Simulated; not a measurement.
# What r²SCAN and CCSD(T) cost for ZnAlSiH3O

ZnAlSiH3O has 7 atoms, and is taken here as neutral and with spin multiplicity 1. A run at the CCSD(T)/def2-SVP level (96 basis functions) took 9.3 s, on 1 thread of an Intel Xeon 6975P-C (Granite Rapids).

Neighbour distances include: Zn–Si 2.52 Å, Si–O 1.67 Å, Al–O 1.70 Å, Si–H 1.56 Å. Single points, computed with an electronic-structure code. Each run used 1 thread of an Intel Xeon 6975P-C (Granite Rapids).
- PBE0 (def2-TZVPD, 204 functions; also forces): 9.0 s; energy −2387.85752 hartree, HOMO–LUMO gap 3.48 eV, dipole 1.51 D
- MP2 (def2-TZVPP, 221 functions; 16 frozen orbitals): 13 s; energy −2386.60345 hartree, correlation energy −1.25795 hartree
- CCSD(T) (def2-SVP, 96 functions; 16 frozen orbitals): 9.3 s; energy −2385.54682 hartree, correlation energy −0.73287 hartree

No ratio to PBE0/def2-TZVPD is drawn for MP2/def2-TZVPP or CCSD(T)/def2-SVP, since the runs differ in settings.

Another geometry was used too. Neighbour distances include: Zn–Si 2.39 Å, Si–O 1.68 Å, Al–O 1.65 Å, Si–H 1.51 Å. Single point, run with an electronic-structure code. Settings: def2-SVP (96 functions); no search from other starts. r²SCAN-D4 took 1.8 s on 1 thread of an Intel Xeon 6975P-C (Granite Rapids). Result: energy −2387.76629 hartree, HOMO–LUMO gap 2.08 eV.

The CCSD(T)/def2-SVP run was launched with `dft run input.yaml --threads 1 --pin off --max-ram 2610MiB --events-out events.jsonl --progress --plain --runs-dir runs`.

Times are wall-clock times, each measured once on a shared host, where other jobs can slow it. The program was a development build of December 2026, and later builds may differ in speed. Unless noted, its times include a search for a lower state from other starts. The results hold for the settings shown, and need not be converged.
